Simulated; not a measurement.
# What HF and r²SCAN cost for C5H5F3N2

C5H5F3N2 (SMILES Cn1ccc(C(F)(F)F)n1) has 15 atoms, and is taken here as neutral and with spin multiplicity 1. A run at the r²SCAN-D4/def2-SVP level (165 basis functions) needed 7.8 s, on 2 threads of an Intel Xeon at 2.5 GHz (Skylake/Cascade Lake). Every run below took under ten seconds.

Neighbour distances include: C–F 1.34 Å, N–N 1.32 Å, C–N 1.33 to 1.43 Å, C–C 1.38 to 1.49 Å. Single points, run with an electronic-structure code. Hardware for each run: 2 threads of an Intel Xeon at 2.5 GHz (Skylake/Cascade Lake).

| Method | Basis | Energy (hartree) | HOMO–LUMO gap (eV) | Wall time | Notes |
| --- | --- | --- | --- | --- | --- |
| r²SCAN-D4 | def2-SVP (165 functions) | −601.82243 | 5.83 | 7.8 s | no search from other starts |
| HF | STO-3G (55 functions) | −591.51263 | – | 1.8 s |  |

No ratio is drawn from the two times, since the runs differ in settings.

The r²SCAN-D4/def2-SVP run was launched with `dft run input.yaml --threads 2 --pin off --max-ram 5220MiB --events-out events.jsonl --progress --plain --runs-dir runs`.

Times are wall-clock times, each measured once on a host shared with other jobs, which makes it rough. The program was a development build of December 2026, and later builds may differ in speed. Unless noted, its times include a search for a lower state from other starts. The results hold for the settings shown, and need not be converged.
